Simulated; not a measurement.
C2H4BS at 6 levels of theory: results, times and hardware

C2H4BS has 8 atoms, and is taken here with a charge of +1 and with spin multiplicity 1. A run at the CCSD(T)/def2-TZVPP level (191 basis functions) needed 42 s, on 2 threads of an Arm Neoverse V2. Every run below took under a minute.

Neighbour distances include: C–S 1.71 Å, B–S 1.79 Å, C–C 1.41 Å, B–C 1.65 to 1.87 Å. Single points, run with an electronic-structure code. Settings: def2-TZVPP (191 functions). Each run used 2 threads of an Arm Neoverse V2.

Method     Energy (hartree)  Correlation energy (hartree)  HOMO–LUMO gap (eV)  Wall time  Notes
PBE-D4     −501.07590        –                             –                   1.9 s
r²SCAN-D4  −501.29564        –                             –                   4.0 s
B3LYP-D4   −501.41395        –                             –                   2.4 s
PBE0-D4    −501.11991        –                             5.78                2.6 s
ωB97M-V    −501.31361        –                             –                   8.0 s
CCSD(T)    −500.66585        −0.64446                      –                   42 s       8 frozen orbitals

At the same numerical settings on the same kind of machine, r²SCAN-D4 took about 2.1 times as long as PBE-D4, ωB97M-V about 4.2 times and CCSD(T) about 22 times.

The CCSD(T) run was launched with:
    dft run in.yaml --threads 2 --pin off --events-out ev --progress --plain --max-ram 4352MiB

Times are wall-clock times, each measured once on a shared host, where other jobs can slow it. The times of the program are those of a development build of December 2026. Unless noted, its times include a search for a lower state from other starts. Results belong to these settings; their convergence is not shown here.
